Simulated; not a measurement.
# The cost of calculations on C20H6F6N6S6

C20H6F6N6S6 (SMILES FC(F)(F)c1cnc(-c2cnc(-c3cnc(-c4cnc(-c5cnc(-c6cnc(C(F)(F)F)s6)s5)s4)s3)s2)s1) has 44 atoms, and is taken here as neutral and with spin multiplicity 3, which need not be its ground state. A run at the PBE0-D4/def2-SVP level (586 basis functions) needed 11 s, on one NVIDIA H100 GPU and 2 threads of an AMD EPYC 7R13 (Zen 3).

Neighbour distances include: C–S 1.74 to 1.77 Å, C–F 1.34 to 1.35 Å, C–N 1.31 to 1.36 Å, C–C 1.39 to 1.51 Å. Single points, run with an electronic-structure code. Settings: def2-SVP (586 functions); unrestricted; no search from other starts; density fitting. Each run used one NVIDIA H100 GPU and 2 threads of an AMD EPYC 7R13 (Zen 3).
- PBE-D4 (started from an earlier run): 5.5 s; energy −4077.70111 hartree
- PBE0-D4: 11 s; energy −4077.85693 hartree

No ratio is drawn from the two times, since the runs differ in settings.

The PBE0-D4 run was launched with `dft run in.yaml --threads 2 --pin off --events-out ev --progress --plain --max-ram 31744MiB --backend cuda --devices 0, --max-vram 18GiB`.

Times are wall-clock times, each measured once on a host shared with other jobs, which makes it rough. Other jobs may have used the GPU too. The times of the program are those of a development build of December 2026. Results belong to these settings; their convergence is not shown here.
